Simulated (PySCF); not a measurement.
ZrH2SF4: results and run times by method

ZrH2SF4 has 8 atoms, and is taken here as neutral and with spin multiplicity 1. A run at the CCSD(T)/def2-SVP level (115 basis functions) took 2.3 min in PySCF, on 2 threads of an Intel Xeon 6975P-C (Granite Rapids).

Neighbour distances: Zr–S 2.97 Å, Zr–F 1.90 to 1.91 Å, S–H 1.34 Å. Single points, computed with PySCF 2.14.0. Settings: density fitting; core potential. Each one ran with 2 threads of an Intel Xeon 6975P-C (Granite Rapids).

Method     Basis                       Energy (hartree)  Correlation energy (hartree)  HOMO–LUMO gap (eV)  Dipole (D)  Wall time  Notes
PBE-D4     def2-TZVPP (250 functions)  −845.85687        –                             5.95                3.42        18 s
SVWN5      def2-TZVPP (250 functions)  −842.38238        –                             5.80                3.52        13 s
r²SCAN-D4  def2-TZVPP (250 functions)  −846.22496        –                             6.46                3.49        29 s
B3LYP-D4   def2-TZVPP (250 functions)  −846.43133        –                             7.67                3.52        11 s
PBE0-D4    def2-TZVPP (250 functions)  −845.85094        –                             8.23                3.56        13 s
ωB97M-V    def2-TZVPP (250 functions)  −846.18066        –                             11.89               3.53        60 s
B2PLYP     def2-TZVPP (250 functions)  −845.96724        –                             –                   –           14 s       9 frozen orbitals
MP2        def2-TZVPP (250 functions)  −845.08553        −1.54738                      –                   –           5.7 s      9 frozen orbitals
CCSD(T)    def2-SVP (115 functions)    −844.06785        −1.18801                      –                   –           2.3 min    9 frozen orbitals

At the same numerical settings on the same kind of machine, ωB97M-V/def2-TZVPP took about 3.4 times as long as PBE-D4/def2-TZVPP, B2PLYP/def2-TZVPP about 0.80 times and MP2/def2-TZVPP about 0.32 times. A ratio under one can come from fewer iterations or a quieter host. No ratio to PBE-D4/def2-TZVPP is drawn for CCSD(T)/def2-SVP, since the runs differ in settings.

The CCSD(T)/def2-SVP run was launched with:
    python input.py

Times are wall-clock times, each measured once on a shared host, where other jobs can slow it. Results belong to these settings; their convergence is not shown here.
